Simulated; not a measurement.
How long does PBE0 take for Al12N12H30?

Al12N12H30 has 54 atoms, and is taken here as neutral and with spin multiplicity 1. A run at the PBE0-D4/def2-SVP level (534 basis functions) took 9.0 s, on one NVIDIA H100 GPU and 2 threads of an AMD EPYC 7R13 (Zen 3), building on an earlier run. Every run below took under a minute.

Neighbour distances: Al–Al 2.97 Å, Al–N 1.88 to 2.00 Å, Al–H 1.60 to 1.61 Å, N–H 1.03 to 1.04 Å. Single points, run with an electronic-structure code. Settings: def2-SVP (534 functions); no search from other starts; density fitting; started from an earlier run. Each one ran with one NVIDIA H100 GPU and 2 threads of an AMD EPYC 7R13 (Zen 3).

Method     Energy (hartree)  HOMO–LUMO gap (eV)  Dipole (D)  Wall time  Notes
PBE-D4     −3581.67217       5.02                –           11 s
r²SCAN-D4  −3583.48544       5.81                1.02        15 s       also forces
PBE0-D4    −3582.05092       7.12                –           9.0 s

No ratio to PBE-D4 is drawn for r²SCAN-D4 or PBE0-D4, because of different settings or a start from an earlier run. A busy host probably lengthened the run of PBE-D4.

The PBE0-D4 run was launched with:
    dft run in.yaml --threads 2 --pin off --events-out ev --progress --plain --max-ram 32768MiB --backend cuda --devices 0, --max-vram 18GiB

Times are wall-clock times, each measured once on a shared host, where other jobs can slow it. Other jobs may have used the GPU too. The times of the program are those of a development build of December 2026. Results belong to these settings; their convergence is not shown here.
